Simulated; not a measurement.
# The cost of calculations on CHBrLiSi

CHBrLiSi (SMILES [Li][C]=[SiH]Br) has 5 atoms, and is taken here as neutral and with spin multiplicity 2. A run at the r²SCAN-D4/def2-SVP level (78 basis functions) needed 2.3 s, on 2 threads of an Intel Xeon at 2.7 GHz. Every run below took under ten seconds.

Neighbour distances: Si–Br 2.33 Å, Si–C 1.73 Å, Li–C 1.87 Å, Si–H 1.45 Å. Single points, computed with an electronic-structure code. Settings: unrestricted. Hardware for each run: 2 threads of an Intel Xeon at 2.7 GHz.
- r²SCAN-D4 (def2-SVP, 78 functions; no search from other starts): 2.3 s; energy −2909.29309 hartree
- HF (STO-3G, 38 functions): 1.5 s; energy −2875.48232 hartree

No ratio is drawn from the two times, since the runs differ in settings. ⟨S²⟩ of the unrestricted determinant reaches 1.40, against 0.75 for a pure spin state.

The r²SCAN-D4/def2-SVP run was launched with `dft run input.yaml --threads 2 --pin off --max-ram 4350MiB --events-out events.jsonl --progress --plain --runs-dir runs`.

Each time is the wall time of a single run on a shared host, where other jobs can slow it. The times of the program are those of a development build of December 2026. Unless noted, its times include a search for a lower state from other starts. Results belong to these settings; their convergence is not shown here.
